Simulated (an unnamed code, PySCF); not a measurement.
# What CCSD(T) cost for C6H9Ga

C6H9Ga (SMILES [GaH2][CH2]C1C=CC=C1) has 16 atoms, and is taken here as neutral and with spin multiplicity 1. A run at the CCSD(T)/def2-SVP level (161 basis functions) took 52 s in the unnamed code, on 4 threads of an Arm Neoverse V1.

Neighbour distances: Ga–C 2.01 Å, C–C 1.35 to 1.56 Å, Ga–H 1.57 to 1.58 Å, C–H 1.09 to 1.11 Å. Single points, run with the unnamed code. Each run used 4 threads of an Arm Neoverse V1.
- MP2 (def2-TZVPP, 360 functions; 15 frozen orbitals): 14 s; energy −2156.92896 hartree, correlation energy −1.21442 hartree
- CCSD(T) (def2-SVP, 161 functions; 15 frozen orbitals): 52 s; energy −2156.33392 hartree, correlation energy −1.11890 hartree

No ratio is drawn from the two times, since the runs differ in settings.

Another geometry was used too. Neighbour distances: Ga–C 2.04 Å, C–C 1.34 to 1.56 Å, Ga–H 1.56 to 1.57 Å, C–H 1.08 to 1.10 Å. NMR calculation with field gradients, computed with PySCF 2.14.0 (with in-house routines). Settings: pcSseg-1 (188 functions); density fitting; PBE0. Result: mean C shielding 79.3 ppm, mean H shielding 26.65 ppm, HOMO–LUMO gap 5.48 eV.

The CCSD(T)/def2-SVP run was launched with `dft run input.yaml --threads 4 --pin off --max-ram 7830MiB --events-out events.jsonl --progress --plain --runs-dir runs`.

Each time is the wall time of a single run on a host shared with other jobs, which makes it rough. The times of the unnamed code are those of a development build of December 2026. Unless noted, its times include a search for a lower state from other starts. Results belong to these settings; their convergence is not shown here.
